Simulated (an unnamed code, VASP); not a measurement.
# What r²SCAN cost for Ni7Si14

The system is a slab of composition Ni7Si14. A relaxation of the atoms at the r²SCAN+rVV10 level (21 atoms, 9×7×1 k mesh) finished in 2.4 min in the unnamed code, on 4 threads of an AMD EPYC 9R45 (Zen 5).

Starting cell: 21 atoms, edges of 3.803, 5.379 and 25.410 Å, angles of 90°. Relaxation of the atoms, run with the unnamed code. Settings: plane waves to 500 eV with PAW (an earlier set); a 9×7×1 k mesh; no spin polarisation. r²SCAN+rVV10 took 2.4 min on 4 threads of an AMD EPYC 9R45 (Zen 5). Result: no gap.

Another structure of this composition, at the start: 21 atoms, edges of 3.851, 3.851 and 34.439 Å, angles of 90°, 90° and 120°. Relaxation of the atoms, computed with VASP 6.6.1. Settings: plane waves to 520 eV with PAW (Ni, Si); a 12×12×1 k mesh; no spin polarisation; PBE. Result: no gap.

The r²SCAN+rVV10 run was launched with `dft run input.yaml --threads 4 --pin off --max-ram 12288MiB --backend cpu --events-out ev --progress --plain --runs-dir out`.

Times are wall-clock times, each measured once on a shared host, where other jobs can slow it. The times of the unnamed code are those of a development build of December 2026. The results hold for the settings shown, and need not be converged.
